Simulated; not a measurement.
The cost of calculations on Al15SbO24

The system is a supercell of composition Al15SbO24 with a charge of +1 per cell. A run at the HSE06 level (40 atoms, 1×1×1 shifted k mesh) finished in 21 s, on one NVIDIA H100 GPU and 4 threads of an AMD EPYC 7R13 (Zen 3). Every run below took under a minute.

Cell: 40 atoms, edges of 5.139, 10.279 and 10.279 Å, angles of 55.3°, 8.56 Å³ per atom. Single points with forces, populations and analysis of states, run with an electronic-structure code. Settings: a 1×1×1 shifted k mesh; spin-polarised; symmetry off.

Method  Basis        Gap (eV)  Largest force (eV/Å)  Net moment (μB)  Wall time  Hardware
r²SCAN  PAW, 500 eV  0.94      0.171                 1.00             34 s       4 threads, AMD EPYC 7R13 (Zen 3)
HSE06   PAW, 420 eV  1.79      0.280                 1.00             21 s       1 × NVIDIA H100 + 4 threads, AMD EPYC 7R13 (Zen 3)

No ratio is drawn from the two times, since the runs differ in hardware and settings. At one k point in this cell, the results of HSE06 may be off.

The HSE06 run was launched with:
    dft run in.yaml --threads 4 --pin off --max-ram 61750MiB --runs-dir r --events-out ev --progress --plain --backend cuda --devices 0, --max-vram 37GiB

Each time is the wall time of a single run on a shared host, where other jobs can slow it. Other jobs may have used the GPU too. The times of the program are those of a development build of December 2026. With spin, its times can include a search for a lower state. Gaps lie between the cell's highest filled and lowest empty level on the k mesh. The 1×1×1 mesh is coarse, and a denser one would cost more. Results belong to these settings; their convergence is not shown here.
